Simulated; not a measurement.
# How long does r²SCAN take for GaAlSiH2O?

GaAlSiH2O has 6 atoms, and is taken here as neutral and with spin multiplicity 1. A run at the r²SCAN-D4/def2-SVP level (92 basis functions) needed 2.1 s, on 2 threads of an Arm Neoverse V1.

Neighbour distances include: Ga–Si 2.69 Å, Ga–Al 3.02 Å, Al–Si 2.39 Å, Al–O 1.66 Å. No bond of normal length joins GaAlSiHO and H, which come within 2.24 Å. Single points, run with an electronic-structure code. Each one ran with 2 threads of an Arm Neoverse V1.

| Method | Basis | Energy (hartree) | Wall time | Notes |
| --- | --- | --- | --- | --- |
| r²SCAN-D4 | def2-SVP (92 functions) | −2532.59475 | 2.1 s | no search from other starts |
| HF | STO-3G (43 functions) | −2500.27227 | 1.2 s |  |

No cost ratio is given, since the runs differ in settings.

The r²SCAN-D4/def2-SVP run was launched with `dft run input.yaml --threads 2 --pin off --max-ram 4350MiB --events-out events.jsonl --progress --plain --runs-dir runs`.

Times are wall-clock times, each measured once on a shared host, where other jobs can slow it. The program was a development build of December 2026, and later builds may differ in speed. Unless noted, its times include a search for a lower state from other starts. The results hold for the settings shown, and need not be converged.
